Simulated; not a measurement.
# The cost of calculations on C2H6OSi

C2H6OSi has 10 atoms, and is taken here as neutral and with spin multiplicity 1. A run at the CCSD(T)/def2-TZVPP level (219 basis functions) needed 83 s, on 4 threads of an Arm Neoverse N1. Every run below took under five minutes.

Neighbour distances: Si–O 1.52 Å, Si–C 1.86 Å, C–H 1.09 Å. The geometry need not be a minimum. Single points, run with an electronic-structure code. Each one ran with 4 threads of an Arm Neoverse N1.

| Method | Basis | Energy (hartree) | Correlation energy (hartree) | HOMO–LUMO gap (eV) | Wall time | Notes |
| --- | --- | --- | --- | --- | --- | --- |
| LDA | def2-TZVPP (219 functions) | −442.18827 | – | – | 1.4 s |  |
| PBE-D4 | def2-TZVPP (219 functions) | −444.31179 | – | – | 2.2 s |  |
| B97M-V | def2-TZVPP (219 functions) | −444.55364 | – | – | 9.5 s |  |
| r²SCAN-D4 | def2-TZVPP (219 functions) | −444.53618 | – | – | 4.6 s |  |
| B3LYP-D4 | def2-TZVPP (219 functions) | −444.68584 | – | – | 2.8 s |  |
| PBE0-D4 | def2-TZVPP (219 functions) | −444.34780 | – | 6.69 | 3.0 s |  |
| ωB97M-V | def2-TZVPP (219 functions) | −444.55706 | – | – | 9.0 s |  |
| B2PLYP | def2-TZVPP (219 functions) | −444.40459 | – | – | 5.5 s | 8 frozen orbitals |
| MP2 | def2-QZVPP (421 functions) | −443.90116 | −0.75934 | – | 21 s | 8 frozen orbitals |
| RPA@PBE | def2-TZVPP (219 functions) | −444.24246 | −1.16600 | – | 7.0 s | 8 frozen orbitals |
| CCSD(T) | def2-TZVPP (219 functions) | −443.89489 | −0.76972 | – | 83 s | 8 frozen orbitals |

With matching settings and hardware, B2PLYP/def2-TZVPP took about 2.5 times as long as PBE-D4/def2-TZVPP, RPA@PBE/def2-TZVPP about 3.2 times and CCSD(T)/def2-TZVPP about 38 times. No ratio to PBE-D4/def2-TZVPP is drawn for MP2/def2-QZVPP, since the runs differ in settings.

The CCSD(T)/def2-TZVPP run was launched with `dft run in.yaml --threads 4 --pin off --events-out ev --progress --plain --max-ram 9574MiB`.

Times are wall-clock times, each measured once on a host shared with other jobs, which makes it rough. The program was a development build of December 2026, and later builds may differ in speed. Unless noted, its times include a search for a lower state from other starts. Results belong to these settings; their convergence is not shown here.
